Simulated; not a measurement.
# How long does CCSD(T) take for C2HO2?

C2HO2 (SMILES O=C=[C+]O) has 5 atoms, and is taken here with a charge of +1 and with spin multiplicity 3, which need not be its ground state. A run at the CCSD(T)/def2-TZVPP level (138 basis functions) took 2.8 min, on 1 thread of an Intel Xeon at 2.5 GHz (Skylake/Cascade Lake).

Neighbour distances: C–O 1.15 to 1.25 Å, C–C 1.33 Å, O–H 0.99 Å. Single points, computed with an electronic-structure code. Settings: unrestricted. Hardware for each run: 1 thread of an Intel Xeon at 2.5 GHz (Skylake/Cascade Lake).
- PBE0 (def2-TZVPD, 163 functions; also forces): 15 s; energy −226.65513 hartree
- CCSD(T) (def2-TZVPP, 138 functions; 4 frozen orbitals): 2.8 min; energy −226.47195 hartree, correlation energy −0.73968 hartree

No cost ratio is given, since the runs differ in settings.

The CCSD(T)/def2-TZVPP run was launched with `dft run input.yaml --threads 1 --pin off --max-ram 2610MiB --events-out events.jsonl --progress --plain --runs-dir runs`.

Each time is the wall time of a single run on a host shared with other jobs, which makes it rough. The times of the program are those of a development build of December 2026. Unless noted, its times include a search for a lower state from other starts. Results belong to these settings; their convergence is not shown here.
